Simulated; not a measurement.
# The cost of calculations on CH3CuGeSi

CH3CuGeSi (SMILES [SiH2]=[C]=[Ge+][CuH-]) has 7 atoms, and is taken here as neutral and with spin multiplicity 1. A run at the r²SCAN-D4/def2-SVP level (110 basis functions) finished in 1.5 s, on 2 threads of an Intel Xeon 6975P-C (Granite Rapids). Every run below took under ten seconds.

Neighbour distances include: Cu–Ge 2.38 Å, Ge–C 1.76 Å, Si–C 1.76 Å, Cu–H 1.48 Å. Single points, computed with an electronic-structure code. Hardware for each run: 2 threads of an Intel Xeon 6975P-C (Granite Rapids).
- r²SCAN-D4 (def2-SVP, 110 functions; no search from other starts): 1.5 s; energy −4046.12024 hartree, HOMO–LUMO gap 1.02 eV
- HF (STO-3G, 53 functions): 2.0 s; energy −3996.61607 hartree

No cost ratio is given, since the runs differ in settings.

The r²SCAN-D4/def2-SVP run was launched with `dft run input.yaml --threads 2 --pin off --max-ram 4350MiB --events-out events.jsonl --progress --plain --runs-dir runs`.

Each time is the wall time of a single run on a host shared with other jobs, which makes it rough. The times of the program are those of a development build of December 2026. Unless noted, its times include a search for a lower state from other starts. The results hold for the settings shown, and need not be converged.
